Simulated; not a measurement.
# Timings for Ta2SiOI2: PBE and r²SCAN

The system is a periodic cell of composition Ta2SiOI2. A run at the r²SCAN level (6 atoms, 10×10×4 k mesh) needed 7.6 min, on 1 thread of an Intel Xeon at 2.7 GHz. Every run below took under ten minutes.

Cell: 6 atoms, edges of 4.098, 4.098 and 9.921 Å, angles of 101.8°, 101.8° and 90°, 26.58 Å³ per atom. Single points with forces, stress, bands on a path, DOS, Bader charges, populations and fields on a grid, run with an electronic-structure code. Settings: a 10×10×4 k mesh; no spin polarisation. Each one ran with 1 thread of an Intel Xeon at 2.7 GHz.

| Method | Basis | Gap (eV) | Pressure (GPa) | Largest force (eV/Å) | Wall time |
| --- | --- | --- | --- | --- | --- |
| PBE | PAW, 420 eV | none | 0.0 | 0.003 | 5.2 min |
| r²SCAN | PAW, 500 eV | none | −1.6 | 0.111 | 7.6 min |

No cost ratio is given, since the runs differ in settings.

The r²SCAN run was launched with `dft run input.yaml --threads 1 --pin off --max-ram 2560MiB --backend cpu --events-out ev --progress --plain --runs-dir out`.

Each time is the wall time of a single run on a shared host, where other jobs can slow it. The program was a development build of December 2026, and later builds may differ in speed. Results belong to these settings; their convergence is not shown here.
